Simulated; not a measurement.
# AlSnH3SO: results and run times by method

AlSnH3SO has 7 atoms, and is taken here as neutral and with spin multiplicity 1. A run at the CCSD(T)/def2-SVP level (91 basis functions) finished in 6.3 s, on 1 thread of an Intel Xeon 6975P-C (Granite Rapids). Every run below took under ten seconds.

Neighbour distances include: Sn–S 2.41 Å, Al–Sn 3.04 Å, Al–S 2.29 Å, Al–O 1.72 Å. Single points, run with an electronic-structure code. Settings: core potential. Hardware for each run: 1 thread of an Intel Xeon 6975P-C (Granite Rapids).
- PBE0 (def2-TZVPD, 212 functions; also forces): 8.7 s; energy −931.80916 hartree, HOMO–LUMO gap 4.42 eV, dipole 4.25 D
- MP2 (def2-TZVPP, 207 functions; 15 frozen orbitals): 6.3 s; energy −930.40556 hartree, correlation energy −0.81029 hartree
- CCSD(T) (def2-SVP, 91 functions; 15 frozen orbitals): 6.3 s; energy −929.79730 hartree, correlation energy −0.53263 hartree

No ratio to PBE0/def2-TZVPD is drawn for MP2/def2-TZVPP or CCSD(T)/def2-SVP, since the runs differ in settings.

The CCSD(T)/def2-SVP run was launched with `dft run input.yaml --threads 1 --pin off --max-ram 2610MiB --events-out events.jsonl --progress --plain --runs-dir runs`.

Times are wall-clock times, each measured once on a host shared with other jobs, which makes it rough. The program was a development build of December 2026, and later builds may differ in speed. Unless noted, its times include a search for a lower state from other starts. Results belong to these settings; their convergence is not shown here.
